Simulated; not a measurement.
# The cost of calculations on CH6GeOSn

CH6GeOSn (SMILES C.[OH][Ge]#[SnH]) has 10 atoms, and is taken here as neutral and with spin multiplicity 1. A run at the r²SCAN-D4/def2-SVP level (116 basis functions) finished in 2.5 s, on 2 threads of an Arm Neoverse V1. Every run below took under ten seconds.

Neighbour distances include: Sn–Ge 2.75 Å, Ge–O 1.80 Å, Sn–H 1.81 Å, O–H 0.96 Å. No bond of normal length joins CH4 and SnGeH2O, which come within 3.07 Å. Single points, run with an electronic-structure code. Each run used 2 threads of an Arm Neoverse V1.
- r²SCAN-D4 (def2-SVP, 116 functions; no search from other starts; core potential): 2.5 s; energy −2407.87492 hartree
- HF (STO-3G, 61 functions): 0.72 s; energy −8129.69258 hartree

No ratio is drawn from the two times, since the runs differ in settings.

The r²SCAN-D4/def2-SVP run was launched with `dft run input.yaml --threads 2 --pin off --max-ram 4350MiB --events-out events.jsonl --progress --plain --runs-dir runs`.

Times are wall-clock times, each measured once on a shared host, where other jobs can slow it. The program was a development build of December 2026, and later builds may differ in speed. Unless noted, its times include a search for a lower state from other starts. Results belong to these settings; their convergence is not shown here.
